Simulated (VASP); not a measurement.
# How long does HSE06 take for AcO2?

The system is a crystal of composition AcO2. A run at the HSE06 level (3 atoms, 6×6×6 k mesh) finished in 15 min in VASP, with 4 MPI ranks on an Intel Xeon Platinum 8559C (Emerald Rapids).

Cell: 3 atoms, space group Fm-3m, edges of 4.213 Å, angles of 60°, 17.63 Å³ per atom. Single point, computed with VASP 6.6.1. Settings: plane waves to 520 eV with PAW (Ac, O); a 6×6×6 k mesh; no spin polarisation. HSE06 took 15 min with 4 MPI ranks on an Intel Xeon Platinum 8559C (Emerald Rapids). Result: no gap, pressure −2.5 GPa.

The time of HSE06 includes a first step with PBE, which took 9.8 s. A busy host probably lengthened the run of HSE06.

Another cell: 3 atoms, space group Fm-3m, edges of 4.241 Å, angles of 60°, 17.98 Å³ per atom. Single point, run with VASP 6.6.1. Settings: plane waves to 600 eV with PAW (Ac, O); a 10×10×10 k mesh; no spin polarisation. PBE took 57 s with 1 MPI rank on an AMD EPYC 7R13 (Zen 3). Result: no gap, pressure −2.1 GPa.

Each step of the HSE06 run was launched with `mpirun -np 4 vasp_std > vasp.out`.

Each time is the wall time of a single run on a shared host, where other jobs can slow it. The results hold for the settings shown, and need not be converged.
